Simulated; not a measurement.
# How long does MP2 take for CuGe6?

CuGe6 has 7 atoms, and is taken here with a charge of +1 and with spin multiplicity 1. A run at the MP2/def2-SVP level (223 basis functions) finished in 26 s, on 4 threads of an Arm Neoverse V1, building on an earlier run. Every run below took under five minutes.

Neighbour distances: Ge–Ge 2.46 to 2.72 Å, Cu–Ge 2.39 to 3.11 Å. Single points, run with an electronic-structure code. Settings: no search from other starts; started from an earlier run. Each one ran with 4 threads of an Arm Neoverse V1.

| Method | Basis | Energy (hartree) | Correlation energy (hartree) | HOMO–LUMO gap (eV) | Wall time | Notes |
| --- | --- | --- | --- | --- | --- | --- |
| PBE-D4 | def2-TZVP (333 functions) | −14100.37486 | – | 0.79 | 14 s | also forces |
| r²SCAN-D4 | def2-TZVP (333 functions) | −14102.38145 | – | 0.98 | 28 s |  |
| PBE0-D4 | def2-TZVP (333 functions) | −14100.63940 | – | 2.15 | 45 s |  |
| PBE-QIDH | def2-TZVP (333 functions) | −14098.35322 | – | – | 65 s | 63 frozen orbitals |
| MP2 | def2-SVP (223 functions) | −14090.79628 | −1.70492 | – | 26 s | 63 frozen orbitals |

No ratio to PBE-D4/def2-TZVP is drawn for the higher levels, since the runs differ in settings.

The MP2/def2-SVP run was launched with `dft run in.yaml --threads 4 --pin off --events-out ev --progress --plain --max-ram 4787MiB`.

Each time is the wall time of a single run on a host shared with other jobs, which makes it rough. The program was a development build of December 2026, and later builds may differ in speed. Results belong to these settings; their convergence is not shown here.
